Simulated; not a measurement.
# C3H4Ca at 2 levels of theory: results, times and hardware

C3H4Ca has 8 atoms, and is taken here as neutral and with spin multiplicity 1. A run at the r²SCAN-D4/def2-SVP level (86 basis functions) took 2.9 s, on 2 threads of an Intel Xeon at 2.5 GHz (Skylake/Cascade Lake).

Neighbour distances: Ca–C 2.23 to 3.10 Å, C–C 1.35 to 1.41 Å, Ca–H 2.58 Å, C–H 1.08 to 1.11 Å. Single points, run with an electronic-structure code. Hardware for each run: 2 threads of an Intel Xeon at 2.5 GHz (Skylake/Cascade Lake).

| Method | Basis | Energy (hartree) | HOMO–LUMO gap (eV) | Wall time | Notes |
| --- | --- | --- | --- | --- | --- |
| r²SCAN-D4 | def2-SVP (86 functions) | −793.89814 | 0.56 | 2.9 s | no search from other starts |
| HF | STO-3G (32 functions) | −784.27675 | – | 0.60 s |  |

No cost ratio is given, since the runs differ in settings.

The r²SCAN-D4/def2-SVP run was launched with `dft run input.yaml --threads 2 --pin off --max-ram 4350MiB --events-out events.jsonl --progress --plain --runs-dir runs`.

Each time is the wall time of a single run on a shared host, where other jobs can slow it. The times of the program are those of a development build of December 2026. Unless noted, its times include a search for a lower state from other starts. The results hold for the settings shown, and need not be converged.
